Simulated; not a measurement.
# The cost of calculations on C2H5NS

C2H5NS (SMILES CSC=N) has 9 atoms, and is taken here as neutral and with spin multiplicity 3, which need not be its ground state. A run at the ωB97/cc-pVDZ level (85 basis functions) needed 33 s, on 2 threads of an Arm Neoverse V2.

Neighbour distances: C–S 1.74 to 1.79 Å, C–N 1.27 Å, N–H 1.02 Å, C–H 1.09 to 1.10 Å. Single point with forces, computed with an electronic-structure code. Settings: cc-pVDZ (85 functions); unrestricted; density fitting. ωB97 took 33 s on 2 threads of an Arm Neoverse V2. Result: energy −531.95024 hartree, dipole 0.97 D.

Another geometry was used too. Neighbour distances: C–S 1.77 to 1.78 Å, C–N 1.21 Å, N–H 0.91 Å, C–H 1.11 to 1.27 Å. The geometry need not be a minimum. Single point with forces, run with an electronic-structure code. Settings: STO-3G (29 functions); restricted open-shell. r²SCAN50 took 2.6 s on 2 threads of an Arm Neoverse V2. Result: energy −525.72242 hartree, dipole 0.45 D.

The ωB97/cc-pVDZ run was launched with `dft run in.yaml --threads 2 --pin off --events-out ev --progress --plain --max-ram 4352MiB`.

Each time is the wall time of a single run on a shared host, where other jobs can slow it. The times of the program are those of a development build of December 2026. Unless noted, its times include a search for a lower state from other starts. Results belong to these settings; their convergence is not shown here.
